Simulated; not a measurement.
Timings for C2H7S: PBE, CCSD(T) and more

C2H7S has 10 atoms, and is taken here as neutral and with spin multiplicity 2. A run at the CCSD(T)/def2-TZVPP level (202 basis functions) took 2.1 min, on 4 threads of an Arm Neoverse V1. Every run below took under five minutes.

Neighbour distances: C–C 1.48 Å, S–H 1.34 to 1.35 Å, C–H 1.08 to 1.10 Å. No bond of normal length joins H2S and C2H5, which come within 2.26 Å. Single points, run with an electronic-structure code. Settings: unrestricted. Hardware for each run: 4 threads of an Arm Neoverse V1.

Method     Basis                       Energy (hartree)  Correlation energy (hartree)  Wall time  Notes
BLYP-D4    def2-TZVPP (202 functions)  −478.54760        –                             2.1 s
PBE-D4     def2-TZVPP (202 functions)  −478.30192        –                             2.1 s
B97M-V     def2-TZVPP (202 functions)  −478.49099        –                             8.0 s
r²SCAN-D4  def2-TZVPP (202 functions)  −478.51461        –                             4.7 s
HF         STO-3G (26 functions)       −471.97046        –                             0.10 s
B3LYP-D4   def2-TZVPP (202 functions)  −478.62969        –                             3.1 s
PBE0-D4    def2-TZVPP (202 functions)  −478.35286        –                             3.0 s
ωB97M-V    def2-TZVPP (202 functions)  −478.50410        –                             8.5 s
PBE-QIDH   def2-TZVPP (202 functions)  −478.25130        –                             4.2 s      7 frozen orbitals
MP2        def2-QZVPP (394 functions)  −477.91458        −0.56395                      15 s       7 frozen orbitals
RPA@PBE    def2-TZVPP (202 functions)  −478.24309        −0.94223                      4.6 s      7 frozen orbitals
CCSD(T)    def2-TZVPP (202 functions)  −477.93735        −0.60234                      2.1 min    7 frozen orbitals

No ratio to PBE-D4/def2-TZVPP is drawn for the higher levels, because of different settings or searches for a lower state.

The CCSD(T)/def2-TZVPP run was launched with:
    dft run in.yaml --threads 4 --pin off --events-out ev --progress --plain --max-ram 9574MiB

Times are wall-clock times, each measured once on a host shared with other jobs, which makes it rough. The program was a development build of December 2026, and later builds may differ in speed. Unless noted, its times include a search for a lower state from other starts. The results hold for the settings shown, and need not be converged.
